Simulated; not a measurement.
# The cost of calculations on C6H10Si

C6H10Si (SMILES C#CC1([SiH3])CCC1) has 17 atoms, and is taken here as neutral and with spin multiplicity 1. A run at the CCSD(T)/def2-SVP level (152 basis functions) needed 90 s, on 2 threads of an Intel Xeon at 2.5 GHz (Skylake/Cascade Lake). Every run below took under five minutes.

Neighbour distances: Si–C 1.91 Å, C–C 1.22 to 1.57 Å, Si–H 1.49 to 1.50 Å, C–H 1.07 to 1.10 Å. Single points, computed with an electronic-structure code. Each one ran with 2 threads of an Intel Xeon at 2.5 GHz (Skylake/Cascade Lake).
- PBE0 (def2-SVPD, 224 functions; also forces): 24 s; energy −523.38758 hartree, HOMO–LUMO gap 7.66 eV, dipole 0.97 D
- MP2 (def2-TZVPP, 368 functions; 11 frozen orbitals): 47 s; energy −523.06342 hartree, correlation energy −1.10912 hartree
- CCSD(T) (def2-SVP, 152 functions; 11 frozen orbitals): 90 s; energy −522.62119 hartree, correlation energy −1.02123 hartree

No ratio to PBE0/def2-SVPD is drawn for MP2/def2-TZVPP or CCSD(T)/def2-SVP, since the runs differ in settings.

Another geometry was used too. Neighbour distances: Si–C 1.91 Å, C–C 1.20 to 1.55 Å, Si–H 1.46 to 1.47 Å, C–H 1.05 to 1.09 Å. Single point, run with an electronic-structure code. Settings: def2-SVP (152 functions); no search from other starts. r²SCAN-D4 took 6.3 s on 2 threads of an Intel Xeon at 2.5 GHz (Skylake/Cascade Lake). Result: energy −523.60468 hartree, HOMO–LUMO gap 6.41 eV.

The CCSD(T)/def2-SVP run was launched with `dft run input.yaml --threads 2 --pin off --max-ram 5220MiB --events-out events.jsonl --progress --plain --runs-dir runs`.

Each time is the wall time of a single run on a shared host, where other jobs can slow it. The times of the program are those of a development build of December 2026. Unless noted, its times include a search for a lower state from other starts. The results hold for the settings shown, and need not be converged.
